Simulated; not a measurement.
# C2BK: results and run times by method

C2BK has 4 atoms, and is taken here with a charge of −1 and with spin multiplicity 2. A run at the r²SCAN-D4/def2-SVPD level (87 basis functions) finished in 13 s, on 1 thread of an Intel Xeon at 2.5 GHz (Skylake/Cascade Lake). Every run below took under a minute.

Neighbour distances: K–C 2.72 to 2.75 Å, K–B 2.45 Å, C–C 1.38 Å, B–C 1.50 to 1.62 Å. Single points, computed with an electronic-structure code. Settings: unrestricted. Each one ran with 1 thread of an Intel Xeon at 2.5 GHz (Skylake/Cascade Lake).
- r²SCAN-D4 (def2-SVPD, 87 functions; no search from other starts): 13 s; energy −700.54928 hartree
- HF (STO-3G, 28 functions): 5.7 s; energy −691.83034 hartree

No cost ratio is given, since the runs differ in settings. ⟨S²⟩ of the unrestricted determinant reaches 1.74, against 0.75 for a pure spin state. A busy host probably lengthened the run of HF/STO-3G.

The r²SCAN-D4/def2-SVPD run was launched with `dft run input.yaml --threads 1 --pin off --max-ram 2610MiB --events-out events.jsonl --progress --plain --runs-dir runs`.

Each time is the wall time of a single run on a shared host, where other jobs can slow it. The program was a development build of December 2026, and later builds may differ in speed. Unless noted, its times include a search for a lower state from other starts. Results belong to these settings; their convergence is not shown here.
